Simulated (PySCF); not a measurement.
# What ωB97X and PBE0 cost for C3H10BO3

C3H10BO3 (SMILES COB(OC)[OH+]C) has 17 atoms, and is taken here with a charge of +1 and with spin multiplicity 1. An NMR calculation at the PBE0/pcSseg-1 level (169 basis functions) took 20 s in PySCF, on 1 thread of an Arm Neoverse V1. Every run below took under a minute.

Neighbour distances: C–O 1.42 to 1.47 Å, B–O 1.32 to 1.49 Å, O–H 0.97 Å, C–H 1.09 to 1.10 Å. NMR calculation, run with PySCF 2.14.0 (with in-house routines). Settings: pcSseg-1 (169 functions); density fitting. PBE0 took 20 s on 1 thread of an Arm Neoverse V1. Result: mean C shielding 125.7 ppm, mean H shielding 26.84 ppm, HOMO–LUMO gap 8.42 eV.

The geometry is the same as above. Single point, run with PySCF 2.14.0 (with in-house routines). Settings: def2-TZVP (277 functions); density fitting. ωB97X-D3(BJ) took 26 s on 1 thread of an Arm Neoverse V1. Result: energy −370.97215 hartree, HOMO–LUMO gap 12.86 eV.

Each time is the wall time of a single run on a host shared with other jobs, which makes it rough. Results belong to these settings; their convergence is not shown here.
